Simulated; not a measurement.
# What PBE and r²SCAN cost for Ge2Si

The system is a crystal of composition Ge2Si. A run at the r²SCAN level (6 atoms, 12×12×12 k mesh) finished in 4.1 min, on 1 thread of an Intel Xeon at 2.5 GHz (Skylake/Cascade Lake).

Cell: 6 atoms, space group Imma, edges of 6.923 Å, angles of 146.5°, 60° and 131.8°, 22.57 Å³ per atom. Single points, run with an electronic-structure code. Settings: a 12×12×12 k mesh; no spin polarisation. Each run used 1 thread of an Intel Xeon at 2.5 GHz (Skylake/Cascade Lake).
- PBE (plane waves to 420 eV with PAW; started from an earlier run; also analysis of states): 1.8 min; gap 0.41 eV
- r²SCAN (plane waves to 500 eV with PAW; also forces and stress): 4.1 min; gap 0.69 eV, pressure −2.5 GPa, largest force 0.088 eV/Å

No cost ratio is given, since the runs differ in settings.

The r²SCAN run was launched with `dft run input.yaml --threads 1 --pin off --max-ram 2560MiB --backend cpu --events-out ev --progress --plain --runs-dir out`.

Times are wall-clock times, each measured once on a host shared with other jobs, which makes it rough. The times of the program are those of a development build of December 2026. Gaps are read on the k mesh, which can miss the band edges. Results belong to these settings; their convergence is not shown here.
